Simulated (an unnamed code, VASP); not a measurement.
# How long does r²SCAN take for Rb2MgS2?

The system is a crystal of composition Rb2MgS2. A relaxation of cell and atoms at the r²SCAN+rVV10 level (10 atoms, 6×6×2 k mesh) took 2.2 min in the unnamed code, on 4 threads of an Arm Neoverse V1.

Starting cell: 10 atoms, space group P6_3/mmc, edges of 4.052, 4.052 and 24.009 Å, angles of 90°, 90° and 120°, 34.14 Å³ per atom. Relaxation of cell and atoms, computed with the unnamed code. Further output: fields on a grid. Settings: plane waves to 500 eV with PAW; a 6×6×2 k mesh; no spin polarisation. r²SCAN+rVV10 took 2.2 min on 4 threads of an Arm Neoverse V1. Result: relaxed volume 34.44 Å³/atom, no gap.

The cell is the same as at the start above. Single point with forces, stress and fields on a grid, computed with VASP 6.6.1. Settings: plane waves to 600 eV with PAW (Mg, Rb_sv, S); a 6×6×2 k mesh; no spin polarisation; PBEsol. Result: no gap, pressure 0.0 GPa, largest force 0.025 eV/Å.

The r²SCAN+rVV10 run was launched with `dft run input.yaml --threads 4 --pin off --max-ram 4608MiB --backend cpu --events-out ev --progress --plain --runs-dir out`.

Each time is the wall time of a single run on a host shared with other jobs, which makes it rough. The times of the unnamed code are those of a development build of December 2026. The results hold for the settings shown, and need not be converged.
